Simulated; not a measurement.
What HF and r²SCAN cost for SiPHO2

SiPHO2 (SMILES O=[Si]=[O+][PH-]) has 5 atoms, and is taken here as neutral and with spin multiplicity 1. A run at the r²SCAN-D4/def2-SVP level (69 basis functions) finished in 1.6 s, on 1 thread of an Arm Neoverse V2. Every run below took under ten seconds.

Neighbour distances: P–O 1.59 Å, Si–O 1.51 to 1.62 Å, P–H 1.42 Å. Single points, computed with an electronic-structure code. Each run used 1 thread of an Arm Neoverse V2.

Method     Basis                    Energy (hartree)  Wall time  Notes
r²SCAN-D4  def2-SVP (69 functions)  −781.40709        1.6 s      no search from other starts
HF         STO-3G (29 functions)    −770.60960        0.16 s

No cost ratio is given, since the runs differ in settings.

The r²SCAN-D4/def2-SVP run was launched with:
    dft run input.yaml --threads 1 --pin off --max-ram 2610MiB --events-out events.jsonl --progress --plain --runs-dir runs

Each time is the wall time of a single run on a shared host, where other jobs can slow it. The times of the program are those of a development build of December 2026. Unless noted, its times include a search for a lower state from other starts. The results hold for the settings shown, and need not be converged.
